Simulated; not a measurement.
# How long does CCSD(T) take for Be6O5?

Be6O5 has 11 atoms, and is taken here with a charge of +1 and with spin multiplicity 2. A run at the CCSD(T)/def2-SVP level (124 basis functions) finished in 2.2 min, on 4 threads of an Arm Neoverse V2, building on an earlier run.

Neighbour distances: Be–O 1.44 to 1.56 Å. Single points, computed with an electronic-structure code. Settings: unrestricted; no search from other starts; started from an earlier run. Each run used 4 threads of an Arm Neoverse V2.

| Method | Basis | Energy (hartree) | Correlation energy (hartree) | Wall time | Notes |
| --- | --- | --- | --- | --- | --- |
| PBE-D4 | def2-TZVP (269 functions) | −464.52723 | – | 7.5 s | also forces |
| revPBE-D4 | def2-TZVP (269 functions) | −464.96580 | – | 7.0 s |  |
| B97M-V | def2-TZVP (269 functions) | −465.12393 | – | 24 s |  |
| r²SCAN-D4 | def2-TZVP (269 functions) | −464.86719 | – | 15 s |  |
| HF | def2-TZVP (269 functions) | −462.65041 | – | 13 s |  |
| PBE0-D4 | def2-TZVP (269 functions) | −464.53775 | – | 11 s |  |
| MP2 | def2-TZVP (269 functions) | −464.21475 | −1.56434 | 11 s | 5 frozen orbitals |
| CCSD(T) | def2-SVP (124 functions) | −463.16106 | −1.12172 | 2.2 min | 5 frozen orbitals |

No ratio to PBE-D4/def2-TZVP is drawn for the higher levels, since the runs differ in settings.

The CCSD(T)/def2-SVP run was launched with `dft run in.yaml --threads 4 --pin off --events-out ev --progress --plain --max-ram 4787MiB`.

Each time is the wall time of a single run on a shared host, where other jobs can slow it. The times of the program are those of a development build of December 2026. Results belong to these settings; their convergence is not shown here.
